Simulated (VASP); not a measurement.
# What PBE and r²SCAN cost for U3H2O10

The system is a periodic cell of composition U3H2O10. A run at the r²SCAN level (15 atoms, 4×4×3 k mesh) took 37 min in VASP, with 4 MPI ranks on an Intel Xeon Platinum 8259CL (Cascade Lake).

Cell: 15 atoms, space group P-1, edges of 5.558, 5.780 and 7.416 Å, angles of 74.2°, 71.5° and 73.6°, 14.16 Å³ per atom. Single points with forces, stress and field gradients, run with VASP 6.6.1. Settings: a 4×4×3 k mesh.

| Method | Basis | Gap (eV) | Pressure (GPa) | Largest force (eV/Å) | Wall time | Hardware | Notes |
| --- | --- | --- | --- | --- | --- | --- | --- |
| PBE+SOC | PAW (H, O, U), 520 eV | – | 2.7 | 0.503 | 25 min | 4 MPI ranks, Intel Xeon Platinum 8488C (Sapphire Rapids) | noncollinear spin; also populations |
| r²SCAN | PAW (H, O, U), 800 eV | 2.30 | −0.4 | 0.280 | 37 min | 4 MPI ranks, Intel Xeon Platinum 8259CL (Cascade Lake) | no spin polarisation |

No ratio is drawn from the two times, since the runs differ in hardware and settings. The time of r²SCAN includes a first step with PBE, which took 12 min.

Each step of the r²SCAN run was launched with `mpirun -np 4 vasp_std > vasp.out`.

Each time is the wall time of a single run on a shared host, where other jobs can slow it. Gaps are read on the k mesh, which can miss the band edges. Some runs may not have reached the lowest state. The results hold for the settings shown, and need not be converged.
